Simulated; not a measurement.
CH6GaO: results and run times by method

CH6GaO has 9 atoms, and is taken here with a charge of −1 and with spin multiplicity 1. A run at the CCSD(T)/def2-TZVPPD level (233 basis functions) needed 5.0 min, on 4 threads of an Arm Neoverse V2, building on an earlier run.

Neighbour distances: Ga–O 1.89 Å, C–O 1.37 Å, Ga–H 1.61 to 1.62 Å, C–H 1.11 Å. Single points, run with an electronic-structure code. Settings: no search from other starts; started from an earlier run. Hardware for each run: 4 threads of an Arm Neoverse V2.

Method     Basis                        Energy (hartree)  Correlation energy (hartree)  HOMO–LUMO gap (eV)  Wall time  Notes
PBE-D4     def2-TZVPD (185 functions)   −2041.44523       –                             3.89                1.4 s
revPBE-D4  def2-TZVPD (185 functions)   −2041.71735       –                             3.80                1.6 s
r²SCAN-D4  def2-TZVPD (185 functions)   −2041.80488       –                             4.88                3.1 s
B3LYP-D4   def2-TZVPD (185 functions)   −2041.95123       –                             5.37                2.4 s
HSE06-D4   def2-TZVPD (185 functions)   −2041.48517       –                             5.10                2.4 s
ωB97X-V    def2-TZVPD (185 functions)   −2041.66446       –                             9.24                5.5 s
PBE-QIDH   def2-TZVPD (185 functions)   −2041.13355       –                             –                   3.7 s      11 frozen orbitals
MP2        def2-TZVPD (185 functions)   −2040.20928       −0.67642                      –                   1.9 s      11 frozen orbitals
RPA@PBE    def2-TZVPD (185 functions)   −2040.57400       −1.09994                      –                   3.6 s      11 frozen orbitals
CCSD(T)    def2-TZVPPD (233 functions)  −2040.27947       −0.74529                      –                   5.0 min    11 frozen orbitals

No ratio to PBE-D4/def2-TZVPD is drawn for the higher levels, because of different settings or a start from an earlier run.

The CCSD(T)/def2-TZVPPD run was launched with:
    dft run in.yaml --threads 4 --pin off --events-out ev --progress --plain --max-ram 3916MiB

Each time is the wall time of a single run on a host shared with other jobs, which makes it rough. The program was a development build of December 2026, and later builds may differ in speed. The results hold for the settings shown, and need not be converged.
